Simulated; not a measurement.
# Timings for AlN2: PBE, CCSD(T) and more

AlN2 has 3 atoms, and is taken here with a charge of +1 and with spin multiplicity 3, which need not be its ground state. A run at the CCSD(T)/def2-QZVPP level (184 basis functions) finished in 30 s, on 4 threads of an Intel Xeon 6975P-C (Granite Rapids).

Neighbour distances: Al–N 1.79 Å, N–N 1.14 Å. Single points, computed with an electronic-structure code.

| Method | Basis | Energy (hartree) | Correlation energy (hartree) | Wall time | Hardware | Notes |
| --- | --- | --- | --- | --- | --- | --- |
| PBE | cc-pVDZ (46 functions) | −351.31306 | – | 5.0 s | 1 thread, Arm Neoverse N1 | unrestricted |
| B97M-V | cc-pVDZ (46 functions) | −351.48949 | – | 41 s | 1 thread, Arm Neoverse N1 | unrestricted |
| r²SCAN | cc-pVDZ (46 functions) | −351.48643 | – | 13 s | 1 thread, Arm Neoverse N1 | unrestricted; also forces |
| HF | cc-pVDZ (46 functions) | −350.50746 | – | 1.4 s | 1 thread, Arm Neoverse N1 | unrestricted |
| B3LYP | cc-pVDZ (46 functions) | −351.57970 | – | 6.5 s | 1 thread, Arm Neoverse N1 | unrestricted |
| BHLYP | cc-pVDZ (46 functions) | −351.50220 | – | 5.5 s | 1 thread, Arm Neoverse N1 | unrestricted |
| ωB97M-V | cc-pVDZ (46 functions) | −351.52019 | – | 19 s | 1 thread, Arm Neoverse N1 | unrestricted; also forces |
| B2PLYP | cc-pVDZ (46 functions) | −351.35292 | – | 7.0 s | 1 thread, Arm Neoverse N1 | 7 frozen orbitals; unrestricted |
| MP2 | cc-pVDZ (46 functions) | −350.83459 | −0.33575 | 4.2 s | 1 thread, Arm Neoverse N1 | 7 frozen orbitals; restricted open-shell; also forces |
| RPA@PBE | cc-pVDZ (46 functions) | −350.99243 | −0.51418 | 6.5 s | 1 thread, Arm Neoverse N1 | 7 frozen orbitals; unrestricted |
| SC-NEVPT2(10,7) | cc-pVDZ (46 functions) | −350.80879 | – | 9.0 s | 1 thread, Arm Neoverse N1 | frozen core; restricted open-shell; also forces |
| CCSD(T) | def2-TZVPP (104 functions) | −350.96418 | −0.41539 | 7.5 s | 1 × NVIDIA H100 + 2 threads, AMD EPYC 7R13 (Zen 3) | 7 frozen orbitals; unrestricted |
| CCSD(T) | def2-QZVPP (184 functions) | −351.00038 | −0.44006 | 30 s | 4 threads, Intel Xeon 6975P-C (Granite Rapids) | 7 frozen orbitals; unrestricted |
| CCSDT(Q) | cc-pVDZ (46 functions) | −350.85562 | −0.34816 | 59 s | 1 thread, Arm Neoverse N1 | 7 frozen orbitals; unrestricted |

No ratio to PBE/cc-pVDZ is drawn for the higher levels, because of different hardware or settings or searches for a lower state.

The CCSD(T)/def2-QZVPP run was launched with `dft run in.yaml --threads 4 --pin off --events-out ev --progress --plain --max-ram 9574MiB`.

Each time is the wall time of a single run on a host shared with other jobs, which makes it rough. Other jobs may have used the GPU too. The program was a development build of December 2026, and later builds may differ in speed. Unless noted, its times include a search for a lower state from other starts. Results belong to these settings; their convergence is not shown here.
